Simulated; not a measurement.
# What PBE and HSE06 cost for SnCN2H5Br3

The system is a crystal of composition SnCN2H5Br3. A run at the HSE06 level (12 atoms, 4×4×4 k mesh) needed 3.9 min, on 2 threads of an Arm Neoverse V1. Every run below took under five minutes.

Cell: 12 atoms, space group Amm2, edges of 6.130, 5.864 and 5.864 Å, angles of 87.2°, 90° and 90°, 17.54 Å³ per atom. Single points with forces and stress, computed with an electronic-structure code. Settings: a 4×4×4 k mesh. Each one ran with 2 threads of an Arm Neoverse V1.

| Method | Basis | Gap (eV) | Pressure (GPa) | Largest force (eV/Å) | Wall time | Notes |
| --- | --- | --- | --- | --- | --- | --- |
| PBE-D3(BJ)+SOC | fully relativistic PAW, 420 eV | 0.56 | 0.0 | 0.016 | 78 s | noncollinear spin |
| HSE06 | PAW, 420 eV | 1.27 | −0.2 | 0.427 | 3.9 min | no spin polarisation |

No ratio is drawn from the two times, since the runs differ in settings.

The HSE06 run was launched with `dft run input.yaml --threads 2 --pin off --max-ram 5120MiB --backend cpu --events-out ev --progress --plain --runs-dir out`.

Each time is the wall time of a single run on a shared host, where other jobs can slow it. The program was a development build of December 2026, and later builds may differ in speed. With spin, its times can include a search for a lower state. Gaps are read on the k mesh, which can miss the band edges. The results hold for the settings shown, and need not be converged.
